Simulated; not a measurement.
The cost of calculations on C4H5Cl2FO

C4H5Cl2FO (SMILES FC1(C(Cl)Cl)COC1) has 13 atoms, and is taken here as neutral and with spin multiplicity 1. A run at the CCSD(T)/def2-SVP level (145 basis functions) needed 41 s, on 4 threads of an Arm Neoverse V1. Every run below took under a minute.

Neighbour distances include: C–Cl 1.79 to 1.80 Å, C–F 1.38 Å, C–O 1.43 to 1.44 Å, C–C 1.53 to 1.54 Å. Single points, computed with an electronic-structure code. Each one ran with 4 threads of an Arm Neoverse V1.

Method   Basis                       Energy (hartree)  Correlation energy (hartree)  Wall time  Notes
MP2      def2-TZVPP (340 functions)  −1249.30341       −1.52090                      11 s       16 frozen orbitals
CCSD(T)  def2-SVP (145 functions)    −1248.34988       −1.27437                      41 s       16 frozen orbitals

No ratio is drawn from the two times, since the runs differ in settings.

Another geometry was used too. Neighbour distances include: C–Cl 1.77 to 1.78 Å, C–F 1.38 Å, C–O 1.43 Å, C–C 1.52 to 1.53 Å. Single point, computed with an electronic-structure code. Settings: def2-SVP (145 functions); no search from other starts. r²SCAN-D4 took 2.4 s on 4 threads of an Arm Neoverse V1. Result: energy −1250.08559 hartree.

The CCSD(T)/def2-SVP run was launched with:
    dft run input.yaml --threads 4 --pin off --max-ram 7830MiB --events-out events.jsonl --progress --plain --runs-dir runs

Each time is the wall time of a single run on a shared host, where other jobs can slow it. The times of the program are those of a development build of December 2026. Unless noted, its times include a search for a lower state from other starts. The results hold for the settings shown, and need not be converged.
